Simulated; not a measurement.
# ScBi3: results and run times by method

The system is a crystal of composition ScBi3. A relaxation of cell and atoms at the r²SCAN level (4 atoms, 10×10×10 k mesh) took 36 s, on 1 thread of an Intel Xeon 6975P-C (Granite Rapids). Every run below took under a minute.

Starting cell: 4 atoms, space group Pm-3m, edges of 4.860 Å, angles of 90°, 28.70 Å³ per atom. Relaxations of cell and atoms, computed with an electronic-structure code. Settings: a 10×10×10 k mesh; no spin polarisation. Hardware for each run: 1 thread of an Intel Xeon 6975P-C (Granite Rapids).
- PBE (plane waves to 420 eV with PAW): 26 s; relaxed volume 29.18 Å³/atom, no gap
- r²SCAN (plane waves to 500 eV with PAW): 36 s; relaxed volume 28.75 Å³/atom, no gap

No ratio is drawn from the two times, since the runs differ in settings.

The r²SCAN run was launched with `dft run input.yaml --threads 1 --pin off --max-ram 2560MiB --backend cpu --events-out ev --progress --plain --runs-dir out`.

Times are wall-clock times, each measured once on a host shared with other jobs, which makes it rough. The times of the program are those of a development build of December 2026. Results belong to these settings; their convergence is not shown here.
